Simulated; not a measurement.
# Timings for Ti8HO16: PBE, HSE06 and more

The system is a supercell of composition Ti8HO16 with a charge of +1 per cell. A run at the HSE06 level (25 atoms, 1×1×1 shifted k mesh) finished in 15 s, on one NVIDIA H100 GPU and 2 threads of an AMD EPYC 7R13 (Zen 3). Every run below took under five minutes.

Cell: 25 atoms, edges of 6.567, 6.567 and 5.927 Å, angles of 90°, 10.22 Å³ per atom. Single points with forces, computed with an electronic-structure code. Settings: no spin polarisation. Hardware for each run: one NVIDIA H100 GPU and 2 threads of an AMD EPYC 7R13 (Zen 3).

| Method | Basis | k mesh | Gap (eV) | Largest force (eV/Å) | Wall time |
| --- | --- | --- | --- | --- | --- |
| PBE | PAW (an earlier set), 420 eV | 2×2×2 shifted | 2.52 | 0.238 | 4.5 s |
| r²SCAN | PAW (an earlier set), 500 eV | 1×1×1 shifted | 2.97 | 0.124 | 4.7 s |
| HSE06 | PAW (an earlier set), 420 eV | 1×1×1 shifted | 4.21 | 0.378 | 15 s |

No ratio to PBE is drawn for r²SCAN or HSE06, since the runs differ in settings.

Another structure of this composition, at the start: 25 atoms, edges of 6.500, 6.500 and 7.486 Å, angles of 115.7°, 115.7° and 90°, 9.99 Å³ per atom. Relaxation of the atoms, run with an electronic-structure code. Settings: plane waves to 500 eV with PAW; a 2×2×2 k mesh; no spin polarisation. r²SCAN took 61 s on 8 threads of an Intel Xeon Platinum 8259CL (Cascade Lake). Result: gap 2.45 eV.

The r²SCAN (relaxation) run was launched with `dft run input.yaml --threads 8 --pin off --max-ram 20480MiB --backend cpu --events-out ev --progress --plain --runs-dir out`.

Times are wall-clock times, each measured once on a shared host, where other jobs can slow it. Other jobs may have used the GPU too. The program was a development build of December 2026, and later builds may differ in speed. Gaps lie between the cell's highest filled and lowest empty level on the k mesh. The 1×1×1 mesh is coarse, and a denser one would cost more. The results hold for the settings shown, and need not be converged.
